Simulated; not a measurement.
# KBiS2 at 5 levels of theory: results, times and hardware

The system is a crystal of composition KBiS2. A run at the G₀W₀@PBE level (4 atoms, 4×4×4 k mesh) took 5.2 min, on 2 threads of an Arm Neoverse V2. Every run below took under ten minutes.

Cell: 4 atoms, space group R-3m, edges of 7.768 Å, angles of 30.8°, 27.29 Å³ per atom. Single points, run with an electronic-structure code. Settings: no spin polarisation.
- PBE (plane waves to 420 eV with PAW; 8×8×8 mesh; also forces, stress and bands on a path): 5.5 s on 2 threads of an Arm Neoverse V2; gap 1.46 eV, pressure 1.0 GPa, largest force 0.061 eV/Å
- r²SCAN (plane waves to 500 eV with PAW; 8×8×8 mesh; also forces, stress and bands on a path): 12 s on 2 threads of an Arm Neoverse V2; gap 1.78 eV, pressure 0.0 GPa, largest force 0.002 eV/Å
- HSE06 (plane waves to 420 eV with PAW; 4×4×4 mesh; also forces, stress, bands on a path and fields on a grid): 96 s on one NVIDIA H100 GPU and 2 threads of an AMD EPYC 7R13 (Zen 3); gap 2.16 eV, pressure −0.4 GPa, largest force 0.114 eV/Å
- G₀W₀@PBE (plane waves to 420 eV with PAW; 4×4×4 mesh; 325 empty bands; screening to 120 eV; contour deformation): 5.2 min on 2 threads of an Arm Neoverse V2; gap 2.14 eV

No ratio to PBE is drawn for r²SCAN, HSE06 or G₀W₀@PBE, since the runs differ in hardware or settings. The 2.14 eV of G₀W₀@PBE is a quasiparticle gap; its starting point has 1.50 eV.

Starting cell: 4 atoms, space group R-3m, edges of 7.821 Å, angles of 30.8°, 27.87 Å³ per atom. Relaxations of cell and atoms, computed with an electronic-structure code. Settings: a 6×6×6 k mesh; no spin polarisation. Hardware for each run: 2 threads of an Arm Neoverse V2.
- PBEsol (plane waves to 420 eV with PAW): 9.2 s; relaxed volume 26.56 Å³/atom, gap 1.41 eV
- r²SCAN (plane waves to 500 eV with PAW): 23 s; relaxed volume 27.29 Å³/atom, gap 1.79 eV

No cost ratio is given, since the runs differ in settings.

The G₀W₀@PBE run was launched with `dft run input.yaml --threads 2 --pin off --max-ram 2211MiB --backend cpu --events-out ev --progress --plain --runs-dir out`.

Times are wall-clock times, each measured once on a host shared with other jobs, which makes it rough. Other jobs may have used the GPU too. The times of the program are those of a development build of December 2026. Gaps are read on the k mesh, which can miss the band edges. Results belong to these settings; their convergence is not shown here.
